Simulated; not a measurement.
# In2O4: results and run times by method

In2O4 has 6 atoms, and is taken here with a charge of −1 and with spin multiplicity 2. A run at the RPA@PBE/def2-TZVPD level (272 basis functions) finished in 21 s, on 4 threads of an Arm Neoverse V2, building on an earlier run.

Neighbour distances: In–O 2.29 to 2.43 Å, O–O 1.33 to 1.54 Å. Single points, run with an electronic-structure code. Settings: def2-TZVPD (272 functions); unrestricted; no search from other starts; core potential; started from an earlier run. Hardware for each run: 4 threads of an Arm Neoverse V2.

| Method | Energy (hartree) | Correlation energy (hartree) | Wall time | Notes |
| --- | --- | --- | --- | --- |
| LDA | −678.55655 | – | 4.2 s |  |
| PBE-D4 | −681.01305 | – | 9.0 s | also forces |
| r²SCAN-D4 | −681.28506 | – | 16 s |  |
| HF | −677.91369 | – | 32 s |  |
| PBE0-D4 | −680.95745 | – | 30 s |  |
| B2PLYP | −680.67346 | – | 34 s | 12 frozen orbitals |
| MP2 | −679.42535 | −1.51164 | 24 s | 12 frozen orbitals |
| RPA@PBE | −680.01805 | −2.22838 | 21 s | 12 frozen orbitals |

No ratio to PBE-D4 is drawn for the higher levels, since the runs differ in settings.

The RPA@PBE run was launched with `dft run in.yaml --threads 4 --pin off --events-out ev --progress --plain --max-ram 4787MiB`.

Each time is the wall time of a single run on a host shared with other jobs, which makes it rough. The times of the program are those of a development build of December 2026. The results hold for the settings shown, and need not be converged.
